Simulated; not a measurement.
What LDA and CCSD(T) cost for C4H11ClFGaSi

C4H11ClFGaSi (SMILES C[Si](C)(C)[CH2][Ga]([F])[Cl]) has 19 atoms, and is taken here as neutral and with spin multiplicity 1. A run at the CCSD(T)/def2-TZVPP level (441 basis functions) finished in 22 s, on one NVIDIA H100 GPU and 4 threads of an AMD EPYC 7R13 (Zen 3). Every run below took under a minute.

Neighbour distances include: Ga–Cl 2.14 Å, Ga–F 1.75 Å, Ga–C 1.93 Å, Si–C 1.87 to 1.89 Å. Single points, run with an electronic-structure code. Each one ran with one NVIDIA H100 GPU and 4 threads of an AMD EPYC 7R13 (Zen 3).

Method      Basis                       Energy (hartree)  Correlation energy (hartree)  HOMO–LUMO gap (eV)  Dipole (D)  Wall time  Notes
LDA         def2-TZVPP (441 functions)  −2925.90507       –                             5.34                –           7.5 s
revPBE-D4   def2-TZVPP (441 functions)  −2933.40532       –                             5.53                –           10 s
B97M-V      def2-TZVPP (441 functions)  −2933.14487       –                             5.91                –           6.5 s
r²SCAN-D4   def2-TZVPP (441 functions)  −2933.53566       –                             6.02                3.77        9.0 s      also forces
HSE06-D4    def2-TZVPP (441 functions)  −2932.90064       –                             6.79                –           5.0 s
PBE0-D4     def2-TZVPP (441 functions)  −2932.93064       –                             7.55                –           6.0 s
r²SCAN0-D4  def2-TZVPP (441 functions)  −2933.47905       –                             7.90                –           4.5 s
B2PLYP      def2-TZVPP (441 functions)  −2932.91150       –                             –                   –           5.5 s      24 frozen orbitals
MP2         def2-QZVPP (844 functions)  −2931.20523       −1.83999                      –                   –           11 s       24 frozen orbitals
RPA@PBE     def2-TZVPP (441 functions)  −2931.61887       −2.43566                      –                   –           7.5 s      24 frozen orbitals
CCSD(T)     def2-TZVPP (441 functions)  −2930.91451       −1.62316                      –                   –           22 s       24 frozen orbitals

No ratio to LDA/def2-TZVPP is drawn for the higher levels, because of different settings or a GPU on a shared host.

The CCSD(T)/def2-TZVPP run was launched with:
    dft run in.yaml --threads 4 --pin off --events-out ev --progress --plain --max-ram 66560MiB --backend cuda --devices 0, --max-vram 37GiB

Each time is the wall time of a single run on a host shared with other jobs, which makes it rough. Other jobs may have used the GPU too. The program was a development build of December 2026, and later builds may differ in speed. Unless noted, its times include a search for a lower state from other starts. Results belong to these settings; their convergence is not shown here.
